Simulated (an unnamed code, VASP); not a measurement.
# LuP5: results and run times by method

The system is a crystal of composition LuP5. A relaxation of cell and atoms at the r²SCAN+rVV10 level (6 atoms, 6×6×6 k mesh) finished in 47 min in VASP, with 1 MPI rank on an AMD EPYC (Zen 5).

Starting cell: 6 atoms, space group P6/mmm, edges of 5.262, 5.262 and 4.017 Å, angles of 90°, 90° and 120°, 16.05 Å³ per atom. Relaxation of cell and atoms, computed with VASP 6.6.1. Settings: plane waves to 660 eV with PAW (Lu, P); a 6×6×6 k mesh; no spin polarisation. r²SCAN+rVV10 took 47 min with 1 MPI rank on an AMD EPYC (Zen 5). Result: relaxed volume 16.45 Å³/atom, no gap.

The time of r²SCAN+rVV10 includes a first relaxation with PBE, which took 6.2 min.

Starting cell: 6 atoms, space group P6/mmm, edges of 5.586, 5.586 and 4.347 Å, angles of 90°, 90° and 120°, 19.58 Å³ per atom. Relaxation of cell and atoms, computed with the unnamed code. Settings: plane waves to 420 eV with PAW; a 6×6×6 k mesh; no spin polarisation; PBEsol. Result: relaxed volume 16.05 Å³/atom, no gap.

Each step of the r²SCAN+rVV10 run was launched with `mpirun -np 1 vasp_std > vasp.out`.

Times are wall-clock times, each measured once on a host shared with other jobs, which makes it rough. Results belong to these settings; their convergence is not shown here.
